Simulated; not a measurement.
How long does HSE06 take for Al16O25?

The system is a supercell of composition Al16O25 with a charge of −2 per cell. A run at the HSE06 level (41 atoms, 1×1×1 shifted k mesh) needed 14 s, on 8 threads of an Arm Neoverse V2.

Cell: 41 atoms, edges of 5.181, 10.361 and 10.361 Å, angles of 55.3°, 8.54 Å³ per atom. Single points with forces, computed with an electronic-structure code. Settings: no spin polarisation. Hardware for each run: 8 threads of an Arm Neoverse V2.

Method  Basis                         k mesh         Gap (eV)  Largest force (eV/Å)  Wall time
LDA     PAW (an earlier set), 420 eV  1×1×1 shifted  5.35      0.138                 1.3 s
PBE     PAW (an earlier set), 420 eV  2×2×2 shifted  5.39      0.036                 3.9 s
r²SCAN  PAW (an earlier set), 500 eV  1×1×1 shifted  6.23      0.159                 2.6 s
HSE06   PAW (an earlier set), 420 eV  1×1×1 shifted  7.29      0.168                 14 s

On like hardware and at like settings, HSE06 took about 12 times as long as LDA. No ratio to LDA is drawn for r²SCAN, since the runs differ in settings. From LDA to HSE06 the gap goes from 5.35 to 7.29 eV.

The HSE06 run was launched with:
    dft run input.yaml --threads 8 --pin off --max-ram 18841MiB --backend cpu --events-out ev --progress --plain --runs-dir out

Times are wall-clock times, each measured once on a host shared with other jobs, which makes it rough. The times of the program are those of a development build of December 2026. Gaps lie between the cell's highest filled and lowest empty level on the k mesh. The 1×1×1 and 2×2×2 meshes are coarse, and a denser one would cost more. Results belong to these settings; their convergence is not shown here.
